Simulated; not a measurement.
# C2H2BrF3 at 4 levels of theory: results, times and hardware

C2H2BrF3 (SMILES FCC(F)(F)Br) has 8 atoms, and is taken here as neutral and with spin multiplicity 1. A run at the CCSD(T)/def2-SVP level (112 basis functions) finished in 39 s, on 2 threads of an Intel Xeon at 2.5 GHz (Skylake/Cascade Lake). Every run below took under a minute.

Neighbour distances: C–Br 1.99 Å, C–F 1.35 to 1.38 Å, C–C 1.53 Å, C–H 1.11 Å. Single points, run with an electronic-structure code. Each run used 2 threads of an Intel Xeon at 2.5 GHz (Skylake/Cascade Lake).

| Method | Basis | Energy (hartree) | Correlation energy (hartree) | HOMO–LUMO gap (eV) | Dipole (D) | Wall time | Notes |
| --- | --- | --- | --- | --- | --- | --- | --- |
| PBE0 | def2-SVPD (166 functions) | −2949.84773 | – | 7.59 | 1.86 | 13 s | also forces |
| MP2 | def2-TZVPP (231 functions) | −2949.12603 | −1.35068 | – | – | 17 s | 14 frozen orbitals |
| CCSD(T) | def2-SVP (112 functions) | −2948.09470 | −1.10206 | – | – | 39 s | 14 frozen orbitals |

No ratio to PBE0/def2-SVPD is drawn for MP2/def2-TZVPP or CCSD(T)/def2-SVP, since the runs differ in settings.

Another geometry was used too. Neighbour distances: C–Br 1.96 Å, C–F 1.34 to 1.36 Å, C–C 1.53 Å, C–H 1.09 to 1.10 Å. Single point, run with an electronic-structure code. Settings: def2-SVP (112 functions); no search from other starts. r²SCAN-D4 took 4.2 s on 2 threads of an Intel Xeon at 2.5 GHz (Skylake/Cascade Lake). Result: energy −2950.30888 hartree.

The CCSD(T)/def2-SVP run was launched with `dft run input.yaml --threads 2 --pin off --max-ram 4350MiB --events-out events.jsonl --progress --plain --runs-dir runs`.

Times are wall-clock times, each measured once on a host shared with other jobs, which makes it rough. The program was a development build of December 2026, and later builds may differ in speed. Unless noted, its times include a search for a lower state from other starts. The results hold for the settings shown, and need not be converged.
